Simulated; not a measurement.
# Timings for Re3Co: PBE and r²SCAN

The system is a crystal of composition Re3Co. A relaxation of cell and atoms at the r²SCAN level (8 atoms, 12×12×10 k mesh) took 17 min, on 4 threads of an Arm Neoverse N1.

Starting cell: 8 atoms, space group P6_3/mmc, edges of 5.415, 5.415 and 4.344 Å, angles of 90°, 90° and 120°, 13.79 Å³ per atom. Relaxations of cell and atoms, run with an electronic-structure code. Settings: a 12×12×10 k mesh.
- PBE (plane waves to 420 eV with PAW; no spin polarisation): 4.0 min on 1 thread of an Arm Neoverse V2; relaxed volume 13.78 Å³/atom, no gap
- r²SCAN (plane waves to 500 eV with PAW; spin-polarised; also populations): 17 min on 4 threads of an Arm Neoverse N1; relaxed volume 13.54 Å³/atom, no gap, net moment 1.29 μB

No ratio is drawn from the two times, since the runs differ in hardware and settings.

The r²SCAN run was launched with `dft run input.yaml --threads 4 --pin off --max-ram 8192MiB --backend cpu --events-out ev --progress --plain --runs-dir out`.

Each time is the wall time of a single run on a host shared with other jobs, which makes it rough. The program was a development build of December 2026, and later builds may differ in speed. With spin, its times can include a search for a lower state. Some runs may not have reached the lowest state. Results belong to these settings; their convergence is not shown here.
